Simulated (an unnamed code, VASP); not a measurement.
# Ag2O3: PBEsol and r²SCAN

The system is a crystal of composition Ag2O3. A relaxation of cell and atoms at the r²SCAN+rVV10 level (10 atoms, 8×8×4 k mesh) finished in 2.3 min in the unnamed code, on 4 threads of an Arm Neoverse V1.

Starting cell: 10 atoms, space group C2/m, edges of 5.887, 5.887 and 7.039 Å, angles of 108°, 108° and 32.9°, 12.54 Å³ per atom. Relaxation of cell and atoms, run with the unnamed code. Settings: plane waves to 500 eV with PAW; an 8×8×4 k mesh; no spin polarisation. r²SCAN+rVV10 took 2.3 min on 4 threads of an Arm Neoverse V1. Result: relaxed volume 12.50 Å³/atom, no gap.

The cell is the same as at the start above. Single point with forces, stress and fields on a grid, computed with VASP 6.6.1. Settings: plane waves to 600 eV with PAW (Ag, O); a 6×6×4 k mesh; no spin polarisation; PBEsol. Result: no gap, pressure −0.4 GPa, largest force 0.018 eV/Å.

The r²SCAN+rVV10 run was launched with `dft run input.yaml --threads 4 --pin off --max-ram 4608MiB --backend cpu --events-out ev --progress --plain --runs-dir out`.

Times are wall-clock times, each measured once on a shared host, where other jobs can slow it. The times of the unnamed code are those of a development build of December 2026. Results belong to these settings; their convergence is not shown here.
